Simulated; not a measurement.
# What PBE and PBE0 cost for Sr5S5

Sr5S5 has 10 atoms, and is taken here with a charge of −1 and with spin multiplicity 2. A run at the PBE0-D4/def2-TZVPD level (395 basis functions) took 81 s, on 4 threads of an Intel Xeon at 2.5 GHz, building on an earlier run. Every run below took under five minutes.

Neighbour distances: Sr–Sr 3.77 to 4.75 Å, Sr–S 2.68 to 2.86 Å. Single points, computed with an electronic-structure code. Settings: def2-TZVPD (395 functions); unrestricted; no search from other starts; core potential; started from an earlier run. Hardware for each run: 4 threads of an Intel Xeon at 2.5 GHz.

| Method | Energy (hartree) | Wall time | Notes |
| --- | --- | --- | --- |
| PBE-D4 | −2144.38170 | 46 s | also forces |
| r²SCAN-D4 | −2145.17414 | 1.8 min |  |
| PBE0-D4 | −2144.50634 | 81 s |  |

No ratio to PBE-D4 is drawn for r²SCAN-D4 or PBE0-D4, since the runs differ in settings.

The PBE0-D4 run was launched with `dft run in.yaml --threads 4 --pin off --events-out ev --progress --plain --max-ram 6963MiB`.

Each time is the wall time of a single run on a shared host, where other jobs can slow it. The times of the program are those of a development build of December 2026. The results hold for the settings shown, and need not be converged.
